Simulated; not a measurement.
# What r²SCAN and PBE0 cost for SnGeH6O

SnGeH6O (SMILES [OH][GeH2][SnH3]) has 9 atoms, and is taken here as neutral and with spin multiplicity 3, which need not be its ground state. A run at the PBE0/def2-TZVPD level (204 basis functions) took 17 s, on 2 threads of an Intel Xeon 6975P-C (Granite Rapids). Every run below took under a minute.

Neighbour distances include: Sn–Ge 2.62 Å, Ge–O 1.80 Å, Sn–H 1.72 Å, Ge–H 1.55 Å. Single point, run with an electronic-structure code. Settings: def2-TZVPD (204 functions); unrestricted; core potential. PBE0 took 17 s on 2 threads of an Intel Xeon 6975P-C (Granite Rapids). Result: energy −2369.63026 hartree.

Another geometry was used too. Neighbour distances include: Sn–Ge 2.56 Å, Ge–O 1.74 Å, Sn–H 1.66 to 1.67 Å, Ge–H 1.52 Å. Single point, run with an electronic-structure code. Settings: def2-SVP (102 functions); unrestricted; no search from other starts; core potential. r²SCAN-D4 took 2.4 s on 2 threads of an Intel Xeon 6975P-C (Granite Rapids). Result: energy −2369.61764 hartree.

The PBE0/def2-TZVPD run was launched with `dft run input.yaml --threads 2 --pin off --max-ram 4350MiB --events-out events.jsonl --progress --plain --runs-dir runs`.

Times are wall-clock times, each measured once on a host shared with other jobs, which makes it rough. The times of the program are those of a development build of December 2026. Unless noted, its times include a search for a lower state from other starts. Results belong to these settings; their convergence is not shown here.
